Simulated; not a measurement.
# C3H9BO2S at 3 levels of theory: results, times and hardware

C3H9BO2S (SMILES CCSCB(O)O) has 16 atoms, and is taken here as neutral and with spin multiplicity 1. A run at the CCSD(T)/def2-SVP level (147 basis functions) finished in 37 s, on 4 threads of an Arm Neoverse V1. Every run below took under a minute.

Neighbour distances include: C–S 1.83 to 1.84 Å, B–O 1.36 Å, C–C 1.52 Å, B–C 1.59 Å. Single points, computed with an electronic-structure code. Hardware for each run: 4 threads of an Arm Neoverse V1.

| Method | Basis | Energy (hartree) | Correlation energy (hartree) | Wall time | Notes |
| --- | --- | --- | --- | --- | --- |
| MP2 | def2-TZVPP (354 functions) | −692.32280 | −1.28151 | 10 s | 11 frozen orbitals |
| CCSD(T) | def2-SVP (147 functions) | −691.67829 | −1.11655 | 37 s | 11 frozen orbitals |

No cost ratio is given, since the runs differ in settings.

Another geometry was used too. Neighbour distances include: C–S 1.83 to 1.84 Å, B–O 1.35 to 1.36 Å, C–C 1.52 Å, B–C 1.59 Å. Single point, computed with an electronic-structure code. Settings: def2-SVP (147 functions); no search from other starts. r²SCAN-D4 took 2.0 s on 4 threads of an Arm Neoverse V1. Result: energy −692.80414 hartree.

The CCSD(T)/def2-SVP run was launched with `dft run input.yaml --threads 4 --pin off --max-ram 7830MiB --events-out events.jsonl --progress --plain --runs-dir runs`.

Times are wall-clock times, each measured once on a shared host, where other jobs can slow it. The program was a development build of December 2026, and later builds may differ in speed. Unless noted, its times include a search for a lower state from other starts. Results belong to these settings; their convergence is not shown here.
